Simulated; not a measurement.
# NaLuPd6O8: results and run times by method

The system is a crystal of composition NaLuPd6O8. A run at the r²SCAN level (16 atoms, 6×6×6 k mesh) took 97 s, on 1 thread of an Intel Xeon Platinum 8259CL (Cascade Lake). Every run below took under five minutes.

Cell: 16 atoms, space group Pm-3, edges of 5.817 Å, angles of 90°, 12.30 Å³ per atom. Single points with forces, stress, populations and field gradients, computed with an electronic-structure code. Settings: a 6×6×6 k mesh; no spin polarisation. Each run used 1 thread of an Intel Xeon Platinum 8259CL (Cascade Lake).

| Method | Basis | Gap (eV) | Pressure (GPa) | Largest force (eV/Å) | Wall time | Notes |
| --- | --- | --- | --- | --- | --- | --- |
| PBE | PAW, 420 eV | none | −1.1 | 0.144 | 47 s |  |
| r²SCAN | PAW, 500 eV | none | −6.2 | 0.095 | 97 s | also fields on a grid |

No cost ratio is given, since the runs differ in settings.

The r²SCAN run was launched with `dft run input.yaml --threads 1 --pin off --max-ram 3072MiB --backend cpu --events-out ev --progress --plain --runs-dir out`.

Each time is the wall time of a single run on a shared host, where other jobs can slow it. The program was a development build of December 2026, and later builds may differ in speed. The results hold for the settings shown, and need not be converged.
